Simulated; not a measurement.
The cost of calculations on MgC64

The system is a supercell of composition MgC64 with a charge of +3 per cell. A run at the HSE06 level (65 atoms, 1×1×1 shifted k mesh) needed 1.8 min, on 7 threads of an Arm Neoverse V2. Every run below took under five minutes.

Cell: 65 atoms, edges of 7.108 Å, angles of 90°, 5.52 Å³ per atom. Single point with forces, populations and analysis of states, computed with an electronic-structure code. Settings: plane waves to 420 eV with PAW; a 1×1×1 shifted k mesh; spin-polarised; symmetry off. HSE06 took 1.8 min on 7 threads of an Arm Neoverse V2. Result: largest force 0.298 eV/Å.

At one k point in this cell, the results of HSE06 may be off.

Starting cell: 65 atoms, edges of 7.108 Å, angles of 90°, 5.52 Å³ per atom. Its atoms' positions may differ from those above. Relaxation of the atoms, computed with an electronic-structure code. Further output: populations. Settings: plane waves to 420 eV with PAW; a 1×1×1 shifted k mesh; spin-polarised; symmetry off. PBEsol took 58 s on 7 threads of an Arm Neoverse V2. Result: gap 0.07 eV, net moment 0.95 μB.

The HSE06 run was launched with:
    dft run in.yaml --threads 7 --pin off --max-ram 13300MiB --runs-dir r --events-out ev --progress --plain

Times are wall-clock times, each measured once on a host shared with other jobs, which makes it rough. The times of the program are those of a development build of December 2026. With spin, its times can include a search for a lower state. Gaps lie between the cell's highest filled and lowest empty level on the k mesh. The 1×1×1 mesh is coarse, and a denser one would cost more. The results hold for the settings shown, and need not be converged.
